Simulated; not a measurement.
# What r²SCAN and CCSD(T) cost for C4H3ClN2O

C4H3ClN2O (SMILES O=Cn1ccnc1Cl) has 11 atoms, and is taken here as neutral and with spin multiplicity 1. A run at the CCSD(T)/def2-SVP level (131 basis functions) finished in 22 s, on 4 threads of an Arm Neoverse V1. Every run below took under a minute.

Neighbour distances include: C–Cl 1.72 Å, C–O 1.20 Å, C–N 1.29 to 1.40 Å, C–C 1.37 Å. Single points, run with an electronic-structure code. Each one ran with 4 threads of an Arm Neoverse V1.
- MP2 (def2-TZVPP, 301 functions; 12 frozen orbitals): 8.7 s; energy −798.03502 hartree, correlation energy −1.43430 hartree
- CCSD(T) (def2-SVP, 131 functions; 12 frozen orbitals): 22 s; energy −797.28459 hartree, correlation energy −1.22837 hartree

No ratio is drawn from the two times, since the runs differ in settings.

Another geometry was used too. Neighbour distances include: C–Cl 1.68 Å, C–O 1.19 Å, C–N 1.29 to 1.39 Å, C–C 1.35 Å. Single point, run with an electronic-structure code. Settings: def2-SVP (131 functions); no search from other starts. r²SCAN-D4 took 1.8 s on 4 threads of an Arm Neoverse V1. Result: energy −798.53574 hartree.

The CCSD(T)/def2-SVP run was launched with `dft run input.yaml --threads 4 --pin off --max-ram 7830MiB --events-out events.jsonl --progress --plain --runs-dir runs`.

Each time is the wall time of a single run on a shared host, where other jobs can slow it. The times of the program are those of a development build of December 2026. Unless noted, its times include a search for a lower state from other starts. Results belong to these settings; their convergence is not shown here.
